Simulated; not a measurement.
# The cost of calculations on BSi2H3F

BSi2H3F (SMILES F[BH2-][SiH]=[Si]) has 7 atoms, and is taken here with a charge of −1 and with spin multiplicity 1. A run at the r²SCAN-D4/def2-SVPD level (115 basis functions) finished in 1.2 s, on 2 threads of an Intel Xeon 6975P-C (Granite Rapids). Every run below took under ten seconds.

Neighbour distances include: Si–Si 2.17 Å, B–Si 1.97 Å, B–F 1.44 Å, Si–H 1.53 Å. Single points, run with an electronic-structure code. Each run used 2 threads of an Intel Xeon 6975P-C (Granite Rapids).
- r²SCAN-D4 (def2-SVPD, 115 functions; no search from other starts): 1.2 s; energy −705.09893 hartree, HOMO–LUMO gap 1.07 eV
- HF (STO-3G, 31 functions): 0.14 s; energy −695.11574 hartree

No ratio is drawn from the two times, since the runs differ in settings.

The r²SCAN-D4/def2-SVPD run was launched with `dft run input.yaml --threads 2 --pin off --max-ram 4350MiB --events-out events.jsonl --progress --plain --runs-dir runs`.

Times are wall-clock times, each measured once on a host shared with other jobs, which makes it rough. The program was a development build of December 2026, and later builds may differ in speed. Unless noted, its times include a search for a lower state from other starts. The results hold for the settings shown, and need not be converged.
